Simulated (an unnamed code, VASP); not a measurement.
GaAs3N4: results and run times by method

The system is a crystal of composition GaAs3N4. A relaxation of cell and atoms at the r²SCAN+rVV10 level (8 atoms, 8×8×4 k mesh) took 3.2 min in the unnamed code, on 4 threads of an Arm Neoverse V1.

Starting cell: 8 atoms, space group Cm, edges of 6.220, 6.220 and 8.338 Å, angles of 132°, 132° and 28.1°, 13.73 Å³ per atom. Relaxation of cell and atoms, computed with the unnamed code. Settings: plane waves to 500 eV with PAW; an 8×8×4 k mesh; no spin polarisation. r²SCAN+rVV10 took 3.2 min on 4 threads of an Arm Neoverse V1. Result: relaxed volume 13.85 Å³/atom, gap 1.05 eV.

The cell is the same as at the start above. Single point with forces and stress, computed with VASP 6.6.1. Settings: plane waves to 520 eV with PAW (As, Ga_d, N); a 6×6×4 k mesh; no spin polarisation; PBEsol. Result: gap 0.81 eV, pressure 0.8 GPa, largest force 0.193 eV/Å.

The r²SCAN+rVV10 run was launched with:
    dft run input.yaml --threads 4 --pin off --max-ram 4608MiB --backend cpu --events-out ev --progress --plain --runs-dir out

Times are wall-clock times, each measured once on a shared host, where other jobs can slow it. The unnamed code was a development build of December 2026, and later builds may differ in speed. Gaps are read on the k mesh, which can miss the band edges. Results belong to these settings; their convergence is not shown here.
